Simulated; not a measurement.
# How long does CCSD(T) take for N2HO?

N2HO has 4 atoms, and is taken here as neutral and with spin multiplicity 4, which need not be its ground state. A run at the CCSD(T)/def2-QZVPP level (201 basis functions) took 49 s, on 4 threads of an Arm Neoverse V1. Every run below took under a minute.

Neighbour distances: N–O 1.23 Å, N–N 1.24 Å, N–H 1.04 Å. Single points, computed with an electronic-structure code. Settings: unrestricted.

| Method | Basis | Energy (hartree) | Correlation energy (hartree) | Wall time | Hardware | Notes |
| --- | --- | --- | --- | --- | --- | --- |
| BLYP | def2-QZVPP (201 functions) | −185.12394 | – | 12 s | 1 thread, Arm Neoverse V1 |  |
| PBE | def2-QZVPP (201 functions) | −184.95520 | – | 11 s | 1 thread, Arm Neoverse V1 |  |
| B97M-V | def2-QZVPP (201 functions) | −185.10483 | – | 19 s | 1 thread, Arm Neoverse V1 |  |
| r²SCAN | def2-QZVPP (201 functions) | −185.06224 | – | 12 s | 1 thread, Arm Neoverse V1 |  |
| HF | def2-QZVPP (201 functions) | −184.23222 | – | 8.5 s | 1 thread, Arm Neoverse V1 |  |
| B3LYP | def2-QZVPP (201 functions) | −185.15249 | – | 7.0 s | 1 thread, Arm Neoverse V1 |  |
| PBE0 | def2-QZVPP (201 functions) | −184.95480 | – | 7.5 s | 1 thread, Arm Neoverse V1 |  |
| ωB97M-V | def2-QZVPP (201 functions) | −185.09431 | – | 42 s | 1 thread, Arm Neoverse V1 |  |
| B2PLYP | def2-QZVPP (201 functions) | −185.03023 | – | 17 s | 1 thread, Arm Neoverse V1 | 3 frozen orbitals |
| CCSD(T) | def2-TZVPP (107 functions) | −184.79548 | −0.57162 | 4.1 s | 1 × NVIDIA H100 + 2 threads, AMD EPYC 7R13 (Zen 3) | 3 frozen orbitals |
| CCSD(T) | def2-QZVPP (201 functions) | −184.84584 | −0.61362 | 49 s | 4 threads, Arm Neoverse V1 | 3 frozen orbitals |

No ratio to PBE/def2-QZVPP is drawn for the higher levels, because of different hardware or settings or searches for a lower state.

The CCSD(T)/def2-QZVPP run was launched with `dft run in.yaml --threads 4 --pin off --events-out ev --progress --plain --max-ram 9574MiB`.

Each time is the wall time of a single run on a host shared with other jobs, which makes it rough. Other jobs may have used the GPU too. The program was a development build of December 2026, and later builds may differ in speed. Unless noted, its times include a search for a lower state from other starts. Results belong to these settings; their convergence is not shown here.
